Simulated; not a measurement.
Timings for Ge2Se2F4: PBE, PBE0 and more

Ge2Se2F4 has 8 atoms, and is taken here as neutral and with spin multiplicity 3, which need not be its ground state. A run at the PBE0-D4/def2-SVP level (184 basis functions) took 13 s, on 4 threads of an Arm Neoverse V2.

Neighbour distances: Ge–Se 2.35 Å, Ge–Ge 2.94 Å, Ge–F 1.72 Å. Single points, computed with an electronic-structure code. Settings: def2-SVP (184 functions); unrestricted; no search from other starts. Each run used 4 threads of an Arm Neoverse V2.

Method     Energy (hartree)  Wall time  Notes
PBE-D4     −9353.51168       5.5 s      started from an earlier run
r²SCAN-D4  −9355.02892       13 s       started from an earlier run
PBE0-D4    −9353.74388       13 s

No ratio to PBE-D4 is drawn for r²SCAN-D4 or PBE0-D4, because of different settings or a start from an earlier run.

The PBE0-D4 run was launched with:
    dft run in.yaml --threads 4 --pin off --events-out ev --progress --plain --max-ram 4787MiB

Times are wall-clock times, each measured once on a host shared with other jobs, which makes it rough. The program was a development build of December 2026, and later builds may differ in speed. The results hold for the settings shown, and need not be converged.
